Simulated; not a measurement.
# The cost of calculations on IrAs

The system is a crystal of composition IrAs. A run at the r²SCAN level (4 atoms, 10×10×8 k mesh) took 12 s, on 2 threads of an Arm Neoverse V2. Every run below took under a minute.

Cell: 4 atoms, space group P6_3/mmc, edges of 3.775, 3.775 and 5.480 Å, angles of 90°, 90° and 120°, 16.91 Å³ per atom. Single points with forces, stress and populations, computed with an electronic-structure code. Settings: a 10×10×8 k mesh; no spin polarisation. Hardware for each run: 2 threads of an Arm Neoverse V2.

| Method | Basis | Gap (eV) | Pressure (GPa) | Wall time | Notes |
| --- | --- | --- | --- | --- | --- |
| LDA | PAW, 420 eV | none | −10.1 | 4.9 s |  |
| PBEsol | PAW, 420 eV | none | −6.7 | 5.0 s |  |
| r²SCAN | PAW, 500 eV | none | −4.4 | 12 s | also fields on a grid |

No ratio to LDA is drawn for r²SCAN, since the runs differ in settings.

The r²SCAN run was launched with `dft run input.yaml --threads 2 --pin off --max-ram 2662MiB --backend cpu --events-out ev --progress --plain --runs-dir out`.

Times are wall-clock times, each measured once on a shared host, where other jobs can slow it. The times of the program are those of a development build of December 2026. Results belong to these settings; their convergence is not shown here.
